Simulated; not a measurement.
Timings for C30O: PBE, HSE06 and more

The system is a supercell of composition C30O with a charge of −2 per cell. A run at the HSE06 level (31 atoms, 1×1×1 shifted k mesh) took 24 s, on 8 threads of an Arm Neoverse V1, building on an earlier run.

Cell: 31 atoms, edges of 6.186 Å, angles of 109.5°, 5.88 Å³ per atom. Single points with forces, run with an electronic-structure code. Settings: a 1×1×1 shifted k mesh; spin-polarised; total moment held. Each run used 8 threads of an Arm Neoverse V1.

Method  Basis                         Gap (eV)  Largest force (eV/Å)  Net moment (μB)  Wall time  Notes
PBE     PAW (an earlier set), 550 eV  0.13      0.009                 2.00             3.1 s
r²SCAN  PAW (an earlier set), 500 eV  0.59      0.430                 2.00             5.3 s
HSE06   PAW (an earlier set), 420 eV  1.37      0.881                 2.00             24 s       started from an earlier run; also populations, field gradients and analysis of states

No ratio to PBE is drawn for r²SCAN or HSE06, since the runs differ in settings. At one k point in this cell, the results of HSE06 may be off.

The HSE06 run was launched with:
    dft run input.yaml --threads 8 --pin off --max-ram 18841MiB --backend cpu --events-out ev --progress --plain --runs-dir out

Each time is the wall time of a single run on a shared host, where other jobs can slow it. The times of the program are those of a development build of December 2026. With spin, its times can include a search for a lower state. Gaps lie between the cell's highest filled and lowest empty level on the k mesh. The 1×1×1 mesh is coarse, and a denser one would cost more. The results hold for the settings shown, and need not be converged.
